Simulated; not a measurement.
What PBE and CCSD(T) cost for SnSiH4O

SnSiH4O has 7 atoms, and is taken here as neutral and with spin multiplicity 1. A run at the CCSD(T)/def2-TZVPP level (179 basis functions) finished in 81 s, on 2 threads of an Arm Neoverse V2. Every run below took under five minutes.

Neighbour distances: Sn–Si 2.58 Å, Sn–O 1.83 Å, Sn–H 1.72 Å, Si–H 1.48 Å. Single points, run with an electronic-structure code. Settings: def2-TZVPP (179 functions); core potential. Each run used 2 threads of an Arm Neoverse V2.

Method     Energy (hartree)  Correlation energy (hartree)  HOMO–LUMO gap (eV)  Wall time  Notes
PBE-D4     −581.17899        –                             –                   2.3 s
r²SCAN-D4  −581.42111        –                             –                   4.6 s
B3LYP-D4   −581.51097        –                             –                   2.7 s
PBE0-D4    −581.20386        –                             4.33                2.9 s
ωB97M-V    −581.29485        –                             –                   9.5 s
CCSD(T)    −580.18396        −0.74766                      –                   81 s       10 frozen orbitals

On like hardware and at like settings, r²SCAN-D4 took about 2.0 times as long as PBE-D4, ωB97M-V about 4.2 times and CCSD(T) about 36 times.

The CCSD(T) run was launched with:
    dft run in.yaml --threads 2 --pin off --events-out ev --progress --plain --max-ram 4352MiB

Times are wall-clock times, each measured once on a host shared with other jobs, which makes it rough. The times of the program are those of a development build of December 2026. Unless noted, its times include a search for a lower state from other starts. Results belong to these settings; their convergence is not shown here.
